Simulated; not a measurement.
CoTl at 2 levels of theory: results, times and hardware

The system is a crystal of composition CoTl. A run at the r²SCAN level (4 atoms, 9×9×6 k mesh) finished in 36 s, on 1 thread of an Intel Xeon 6975P-C (Granite Rapids), building on an earlier run. Every run below took under five minutes.

Starting cell: 4 atoms, space group P6_3/mmc, edges of 3.202, 3.202 and 7.929 Å, angles of 90°, 90° and 120°, 17.60 Å³ per atom. Relaxation of cell and atoms, computed with an electronic-structure code. Settings: plane waves to 420 eV with PAW; an 18×18×6 k mesh; no spin polarisation. PBE took 68 s on 1 thread of an Arm Neoverse V2. Result: relaxed volume 17.56 Å³/atom, no gap.

Another cell: 4 atoms, space group P6_3/mmc, edges of 4.386, 4.386 and 5.485 Å, angles of 90°, 90° and 120°, 22.85 Å³ per atom. Single point with forces, stress, bands on a path, DOS, Bader charges, populations and fields on a grid, run with an electronic-structure code. Settings: plane waves to 500 eV with PAW; a 9×9×6 k mesh; no spin polarisation; started from an earlier run. r²SCAN took 36 s on 1 thread of an Intel Xeon 6975P-C (Granite Rapids). Result: no gap, pressure −13.1 GPa.

The r²SCAN run was launched with:
    dft run input.yaml --threads 1 --pin off --max-ram 2560MiB --backend cpu --events-out ev --progress --plain --runs-dir out

Each time is the wall time of a single run on a shared host, where other jobs can slow it. The times of the program are those of a development build of December 2026. Results belong to these settings; their convergence is not shown here.
